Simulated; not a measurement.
# Timings for InH2SOF: PBE, CCSD(T) and more

InH2SOF (SMILES [OH][In]([F])[SH]) has 6 atoms, and is taken here as neutral and with spin multiplicity 1. A run at the CCSD(T)/def2-QZVPP level (326 basis functions) took 9.5 s, on one NVIDIA H100 GPU and 2 threads of an AMD EPYC 7R13 (Zen 3). Every run below took under ten seconds.

Neighbour distances include: In–S 2.34 Å, In–F 1.95 Å, In–O 1.96 Å, S–H 1.35 Å. Single points, computed with an electronic-structure code. Settings: core potential.

| Method | Basis | Energy (hartree) | Correlation energy (hartree) | HOMO–LUMO gap (eV) | Dipole (D) | Wall time | Hardware | Notes |
| --- | --- | --- | --- | --- | --- | --- | --- | --- |
| PBE-D4 | def2-TZVPP (182 functions) | −764.43890 | – | 3.85 | 0.62 | 2.4 s | 2 threads, AMD EPYC 7R13 (Zen 3) | also forces |
| r²SCAN-D4 | def2-TZVPP (182 functions) | −764.74454 | – | 4.39 | 0.61 | 4.4 s | 2 threads, AMD EPYC 7R13 (Zen 3) | also forces |
| B3LYP-D4 | def2-TZVPP (182 functions) | −764.86634 | – | 5.44 | 0.73 | 4.4 s | 2 threads, AMD EPYC 7R13 (Zen 3) | also forces |
| PBE0-D4 | def2-TZVPP (182 functions) | −764.46275 | – | 6.03 | – | 2.9 s | 2 threads, AMD EPYC 7R13 (Zen 3) |  |
| ωB97M-V | def2-TZVPP (182 functions) | −764.65505 | – | 10.14 | 0.66 | 9.5 s | 2 threads, AMD EPYC 7R13 (Zen 3) | also forces |
| B2PLYP | def2-TZVPP (182 functions) | −764.33685 | – | – | – | 5.5 s | 2 threads, AMD EPYC 7R13 (Zen 3) | 11 frozen orbitals |
| CCSD(T) | def2-TZVPP (182 functions) | −763.38049 | −0.99720 | – | – | 5.5 s | 1 × NVIDIA H100 + 2 threads, AMD EPYC 7R13 (Zen 3) | 11 frozen orbitals |
| CCSD(T) | def2-QZVPP (326 functions) | −763.63225 | −1.22722 | – | – | 9.5 s | 1 × NVIDIA H100 + 2 threads, AMD EPYC 7R13 (Zen 3) | 11 frozen orbitals |

At the same numerical settings on the same kind of machine, r²SCAN-D4/def2-TZVPP took about 1.8 times as long as PBE-D4/def2-TZVPP, and ωB97M-V/def2-TZVPP about 3.9 times. No ratio to PBE-D4/def2-TZVPP is drawn for some of the others, since the runs differ in hardware or settings.

The CCSD(T)/def2-QZVPP run was launched with `dft run in.yaml --threads 2 --pin off --events-out ev --progress --plain --max-ram 32768MiB --backend cuda --devices 0, --max-vram 18GiB`.

Times are wall-clock times, each measured once on a shared host, where other jobs can slow it. Other jobs may have used the GPU too. The program was a development build of December 2026, and later builds may differ in speed. Unless noted, its times include a search for a lower state from other starts. Results belong to these settings; their convergence is not shown here.
